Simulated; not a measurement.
TiZn16Sn15P31 at 2 levels of theory: results, times and hardware

The system is a supercell of composition TiZn16Sn15P31. A run at the HSE06 level (63 atoms, 1×1×1 shifted k mesh) took 3.1 min, on one NVIDIA H100 GPU and 4 threads of an AMD EPYC 7R13 (Zen 3).

Cell: 63 atoms, edges of 11.244, 11.244 and 11.281 Å, angles of 90°, 22.64 Å³ per atom. Single points with forces, populations and analysis of states, computed with an electronic-structure code. Settings: a 1×1×1 shifted k mesh; spin-polarised; symmetry off. Each one ran with one NVIDIA H100 GPU and 4 threads of an AMD EPYC 7R13 (Zen 3).

Method  Basis        Gap (eV)  Largest force (eV/Å)  Net moment (μB)  Wall time  Notes
r²SCAN  PAW, 500 eV  0.45      0.163                 1.00             36 s
HSE06   PAW, 420 eV  –         0.397                 –                3.1 min    also fields on a grid

No ratio is drawn from the two times, since the runs differ in settings. At one k point in this cell, the results of HSE06 may be off.

The HSE06 run was launched with:
    dft run in.yaml --threads 4 --pin off --max-ram 61750MiB --runs-dir r --events-out ev --progress --plain --backend cuda --devices 0, --max-vram 37GiB

Times are wall-clock times, each measured once on a shared host, where other jobs can slow it. Other jobs may have used the GPU too. The program was a development build of December 2026, and later builds may differ in speed. With spin, its times can include a search for a lower state. Gaps lie between the cell's highest filled and lowest empty level on the k mesh. Results belong to these settings; their convergence is not shown here.
